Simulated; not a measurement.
# Timings for NbN: PBE, CCSDT(Q) and more

NbN has 2 atoms, and is taken here as neutral and with spin multiplicity 5, which need not be its ground state. A run at the CCSDT(Q)/def2-SVP level (45 basis functions) finished in 2.3 min, on 1 thread of an Intel Xeon at 2.5 GHz.

Neighbour distances: Nb–N 1.64 Å. Single points, computed with an electronic-structure code. Settings: def2-SVP (45 functions); unrestricted; core potential. Each one ran with 1 thread of an Intel Xeon at 2.5 GHz.

| Method | Energy (hartree) | Correlation energy (hartree) | Wall time | Notes |
| --- | --- | --- | --- | --- |
| PBE | −111.45487 | – | 22 s |  |
| revPBE | −111.53548 | – | 21 s |  |
| r²SCAN | −111.49618 | – | 40 s |  |
| HF | −110.63823 | – | 9.6 s |  |
| B3LYP | −111.50732 | – | 8.0 s |  |
| PBE0 | −111.41927 | – | 8.0 s |  |
| ωB97M-V | −111.37409 | – | 26 s |  |
| B2PLYP | −111.26273 | – | 16 s | 5 frozen orbitals |
| RPA@PBE | −111.00082 | −0.38968 | 31 s | 5 frozen orbitals |
| CCSD(T) | −110.88948 | −0.25124 | 66 s | 5 frozen orbitals |
| CCSDT(Q) | −110.89144 | −0.25320 | 2.3 min | 5 frozen orbitals |

No ratio to PBE is drawn for the higher levels, because of searches for a lower state. CCSDT(Q) lies 1.96 millihartree below CCSD(T). A busy host probably lengthened the runs of HF and CCSD(T).

The CCSDT(Q) run was launched with `dft run in.yaml --threads 1 --pin off --events-out ev --progress --plain --max-ram 2393MiB`.

Each time is the wall time of a single run on a shared host, where other jobs can slow it. The times of the program are those of a development build of December 2026. Unless noted, its times include a search for a lower state from other starts. The results hold for the settings shown, and need not be converged.
